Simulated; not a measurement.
# What HF and r²SCAN cost for AlSi3HCl

AlSi3HCl (SMILES [Si]#[Si][Al]([SiH])[Cl]) has 6 atoms, and is taken here as neutral and with spin multiplicity 2. A run at the r²SCAN-D4/def2-SVP level (95 basis functions) finished in 8.7 s, on 2 threads of an Arm Neoverse V2. Every run below took under ten seconds.

Neighbour distances: Al–Cl 2.14 Å, Si–Si 2.19 Å, Al–Si 2.38 to 2.44 Å, Si–H 1.53 Å. Single points, computed with an electronic-structure code. Settings: unrestricted. Each run used 2 threads of an Arm Neoverse V2.

| Method | Basis | Energy (hartree) | Wall time | Notes |
| --- | --- | --- | --- | --- |
| r²SCAN-D4 | def2-SVP (95 functions) | −1570.98072 | 8.7 s | no search from other starts |
| HF | STO-3G (46 functions) | −1550.84410 | 6.0 s |  |

No ratio is drawn from the two times, since the runs differ in settings. ⟨S²⟩ of the unrestricted determinant reaches 2.00, against 0.75 for a pure spin state.

The r²SCAN-D4/def2-SVP run was launched with `dft run input.yaml --threads 2 --pin off --max-ram 4350MiB --events-out events.jsonl --progress --plain --runs-dir runs`.

Times are wall-clock times, each measured once on a host shared with other jobs, which makes it rough. The times of the program are those of a development build of December 2026. Unless noted, its times include a search for a lower state from other starts. The results hold for the settings shown, and need not be converged.
